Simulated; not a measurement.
# The cost of calculations on CH4OSi2

CH4OSi2 has 8 atoms, and is taken here as neutral and with spin multiplicity 1. A geometry optimisation at the PBE0-D4/def2-TZVP level (160 basis functions) finished in 32 s, on 2 threads of an Arm Neoverse V2.

Neighbour distances at the start include: Si–Si 2.35 Å, Si–O 1.79 Å, Si–C 1.85 Å, C–O 1.35 Å. Geometry optimisation, computed with an electronic-structure code. Settings: def2-TZVP (160 functions). PBE0-D4 took 32 s on 2 threads of an Arm Neoverse V2. Result: energy −694.35983 hartree, dipole 0.69 D.

Neighbour distances at the start include: Si–Si 1.85 Å, Si–O 1.72 Å, Si–C 1.70 Å, C–O 1.65 Å. Geometry optimisation, run with an electronic-structure code. Settings: def2-SVP (84 functions). PBE-D4 took 9.5 s on 2 threads of an Arm Neoverse V2. Result: energy −693.96175 hartree, dipole 1.18 D.

The PBE0-D4/def2-TZVP run was launched with `dft run in.yaml --threads 2 --pin off --events-out ev --progress --plain --max-ram 4352MiB`.

Each time is the wall time of a single run on a host shared with other jobs, which makes it rough. The program was a development build of December 2026, and later builds may differ in speed. Unless noted, its times include a search for a lower state from other starts. Results belong to these settings; their convergence is not shown here.
